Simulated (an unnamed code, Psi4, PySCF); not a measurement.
# CHO2: results and run times by method

CHO2 (SMILES O=C[O-]) has 4 atoms, and is taken here with a charge of −1 and with spin multiplicity 1. A run at the CCSD(T)/def2-QZVPPD level (228 basis functions) took 8.0 s in the unnamed code, on 4 threads of an Intel Xeon 6975P-C (Granite Rapids).

Neighbour distances: C–O 1.25 Å, C–H 1.14 Å. Single points, computed with the unnamed code.

| Method | Basis | Energy (hartree) | Correlation energy (hartree) | HOMO–LUMO gap (eV) | Wall time | Hardware | Notes |
| --- | --- | --- | --- | --- | --- | --- | --- |
| BLYP-D4 | def2-TZVPPD (134 functions) | −189.27226 | – | 3.90 | 0.35 s | 4 threads, Intel Xeon 6975P-C (Granite Rapids) |  |
| revPBE-D4 | def2-TZVPPD (134 functions) | −189.24693 | – | 3.79 | 0.30 s | 4 threads, Intel Xeon 6975P-C (Granite Rapids) |  |
| B97M-V | def2-TZVPPD (134 functions) | −189.24216 | – | 4.35 | 0.85 s | 4 threads, Intel Xeon 6975P-C (Granite Rapids) |  |
| r²SCAN-D4 | def2-TZVPPD (134 functions) | −189.19537 | – | 4.71 | 0.60 s | 4 threads, Intel Xeon 6975P-C (Granite Rapids) | also forces |
| HF | cc-pVTZ (104 functions) | −188.26374 | – | 14.65 | 1.8 s | 1 thread, Arm Neoverse V2 |  |
| BHLYP-D4 | def2-TZVPPD (134 functions) | −189.18753 | – | 7.62 | 0.45 s | 4 threads, Intel Xeon 6975P-C (Granite Rapids) |  |
| HSE06-D4 | def2-TZVPPD (134 functions) | −189.07573 | – | 5.15 | 0.45 s | 4 threads, Intel Xeon 6975P-C (Granite Rapids) |  |
| PBE0-D4 | def2-TZVPPD (134 functions) | −189.08449 | – | 5.83 | 0.35 s | 4 threads, Intel Xeon 6975P-C (Granite Rapids) |  |
| PBE-QIDH | def2-TZVPPD (134 functions) | −189.05283 | – | – | 0.60 s | 4 threads, Intel Xeon 6975P-C (Granite Rapids) | 3 frozen orbitals |
| MP2 | cc-pVTZ (104 functions) | −188.90036 | −0.63662 | – | 1.7 s | 1 thread, Arm Neoverse V1 | 3 frozen orbitals; also forces |
| RPA@PBE | def2-TZVPPD (134 functions) | −189.21198 | −0.97236 | – | 0.60 s | 4 threads, Intel Xeon 6975P-C (Granite Rapids) | 3 frozen orbitals |
| CCSD(T) | def2-TZVPPD (134 functions) | −188.95112 | −0.66955 | – | 1.8 s | 4 threads, Intel Xeon 6975P-C (Granite Rapids) | 3 frozen orbitals |
| CCSD(T) | def2-QZVPPD (228 functions) | −189.00203 | −0.71289 | – | 8.0 s | 4 threads, Intel Xeon 6975P-C (Granite Rapids) | 3 frozen orbitals |
| CCSDT | 3-21G (29 functions) | −187.44745 | −0.34294 | – | 2.6 s | 1 thread, Arm Neoverse V1 | 3 frozen orbitals |
| CCSDT(Q) | 3-21G (29 functions) | −187.44833 | −0.34381 | – | 4.5 s | 1 thread, Arm Neoverse V1 | 3 frozen orbitals |
| CCSDTQ | STO-3G (16 functions) | −185.62852 | −0.17382 | – | 4.8 s | 1 thread, Intel Xeon 6975P-C (Granite Rapids) | 3 frozen orbitals |
| full CI | STO-3G (16 functions) | −185.62844 | – | – | 1.3 s | 1 thread, Intel Xeon 6975P-C (Granite Rapids) | 3 frozen orbitals |

No ratio to BLYP-D4/def2-TZVPPD is drawn for the higher levels, because of different hardware or settings or a very short run. The highest filled level lies above zero in at least one run, where the extra charge is then held only by the finite basis.

Neighbour distances at the start: C–O 1.25 Å, C–H 1.14 Å. Geometry optimisations, computed with the unnamed code. Settings: def2-TZVPPD (134 functions).

| Method | Energy (hartree) | Correlation energy (hartree) | Wall time | Hardware | Notes |
| --- | --- | --- | --- | --- | --- |
| PBE-D4 | −189.09704 | – | 11 s | 2 threads, Intel Xeon at 2.5 GHz (Skylake/Cascade Lake) |  |
| r²SCAN-D4 | −189.19545 | – | 18 s | 2 threads, Intel Xeon at 2.5 GHz (Skylake/Cascade Lake) |  |
| B3LYP-D4 | −189.29773 | – | 21 s | 2 threads, Intel Xeon at 2.5 GHz (Skylake/Cascade Lake) |  |
| B2PLYP | −189.16619 | – | 55 s | 2 threads, Intel Xeon at 2.5 GHz (Skylake/Cascade Lake) | 3 frozen orbitals |
| MP2 | −188.92496 | −0.64478 | 10 s | 2 threads, Arm Neoverse V2 | 3 frozen orbitals |

No ratio to PBE-D4 is drawn for the higher levels, because of different hardware or settings or possibly different numbers of steps.

Neighbour distances: C–O 1.25 Å, C–H 1.14 Å. Single points, computed with Psi4 1.11. Settings: cc-pVTZ (104 functions).

| Method | Energy (hartree) | Correlation energy (hartree) | HOMO–LUMO gap (eV) | Notes |
| --- | --- | --- | --- | --- |
| BLYP | −189.24219 | – | 5.73 |  |
| M06-L | −189.23507 | – | 6.33 |  |
| HF | −188.26374 | – | 14.65 | also forces |
| BHLYP | −189.16513 | – | 10.31 |  |
| B2PLYP | −189.14215 | – | – | 3 frozen orbitals; density fitting for correlation |
| MP2 | −188.90036 | −0.63662 | – | 3 frozen orbitals |
| MP3 | −188.89173 | −0.62798 | – | 3 frozen orbitals |
| CCSD(T) | −188.92679 | −0.66305 | – | 3 frozen orbitals |

The highest filled level lies above zero in at least one run, where the extra charge is then held only by the finite basis. MP2 gives 96 % of the correlation energy of CCSD(T).

The geometry is the same as just above. Single points, computed with PySCF 2.14.0. Settings: STO-6G (16 functions). Each run used 1 thread of an Arm Neoverse V1.

| Method | Energy (hartree) | Correlation energy (hartree) | HOMO–LUMO gap (eV) | Notes |
| --- | --- | --- | --- | --- |
| PBE | −188.03382 | – | 5.09 |  |
| r²SCAN | −188.17788 | – | 5.65 |  |
| PBE0 | −188.04699 | – | 8.19 |  |
| B2PLYP | −187.95805 | – | – | 3 frozen orbitals |
| MP2 | −187.40426 | −0.14861 | – | 3 frozen orbitals |
| CISD | −187.41175 | −0.15610 | – | 3 frozen orbitals |
| CCSD(T) | −187.43010 | −0.17445 | – | 3 frozen orbitals |
| CCSDTQ | −187.43119 | −0.17554 | – | 3 frozen orbitals |

The highest filled level lies above zero in at least one run, where the extra charge is then held only by the finite basis. CCSDTQ lies 1.09 millihartree below CCSD(T).

The CCSD(T)/def2-QZVPPD run was launched with `dft run in.yaml --threads 4 --pin off --events-out ev --progress --plain --max-ram 10444MiB`.

Times are wall-clock times, each measured once on a host shared with other jobs, which makes it rough. The times of the unnamed code are those of a development build of December 2026. Unless noted, its times include a search for a lower state from other starts. Results belong to these settings; their convergence is not shown here.
